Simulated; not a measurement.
# How long does r²SCAN take for CaLa?

The system is a crystal of composition CaLa. A run at the r²SCAN level (2 atoms, 14×14×14 k mesh) needed 54 s, on 1 thread of an Arm Neoverse V1. Every run below took under a minute.

Cell: 2 atoms, space group Pm-3m, edges of 4.295 Å, angles of 90°, 39.61 Å³ per atom. Single points with forces, stress, bands on a path, DOS, Bader charges and populations, run with an electronic-structure code. Settings: a 14×14×14 k mesh; no spin polarisation. Hardware for each run: 1 thread of an Arm Neoverse V1.
- PBE (plane waves to 420 eV with PAW; also fields on a grid): 29 s; no gap, pressure 0.0 GPa
- PBEsol (plane waves to 420 eV with PAW; also fields on a grid): 28 s; no gap, pressure −1.3 GPa
- r²SCAN (plane waves to 500 eV with PAW): 54 s; no gap, pressure 0.3 GPa

No ratio to PBE is drawn for r²SCAN, since the runs differ in settings.

The r²SCAN run was launched with `dft run input.yaml --threads 1 --pin off --max-ram 2048MiB --backend cpu --events-out ev --progress --plain --runs-dir out`.

Each time is the wall time of a single run on a host shared with other jobs, which makes it rough. The times of the program are those of a development build of December 2026. The results hold for the settings shown, and need not be converged.
